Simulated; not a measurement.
The cost of calculations on Li63GeO32

The system is a supercell of composition Li63GeO32 with a charge of +3 per cell. A run at the HSE06 level (96 atoms, 1×1×1 shifted k mesh) needed 3.3 min, on 7 threads of an Arm Neoverse V2. Every run below took under five minutes.

Starting cell: 96 atoms, edges of 9.160 Å, angles of 90°, 8.01 Å³ per atom. Relaxation of the atoms, run with an electronic-structure code. Further output: populations. Settings: plane waves to 420 eV with PAW; a 1×1×1 shifted k mesh; no spin polarisation; symmetry off. PBEsol took 44 s on 7 threads of an Arm Neoverse V2. Result: gap 3.71 eV.

Cell: 96 atoms, edges of 9.160 Å, angles of 90°, 8.01 Å³ per atom. Its atoms' positions may differ from those above. Single point with forces, populations and analysis of states, computed with an electronic-structure code. Settings: plane waves to 420 eV with PAW; a 1×1×1 shifted k mesh; no spin polarisation; symmetry off. HSE06 took 3.3 min on 7 threads of an Arm Neoverse V2. Result: gap 5.52 eV, largest force 0.467 eV/Å.

The HSE06 run was launched with:
    dft run in.yaml --threads 7 --pin off --max-ram 13300MiB --runs-dir r --events-out ev --progress --plain

Each time is the wall time of a single run on a shared host, where other jobs can slow it. The times of the program are those of a development build of December 2026. Gaps lie between the cell's highest filled and lowest empty level on the k mesh. The results hold for the settings shown, and need not be converged.
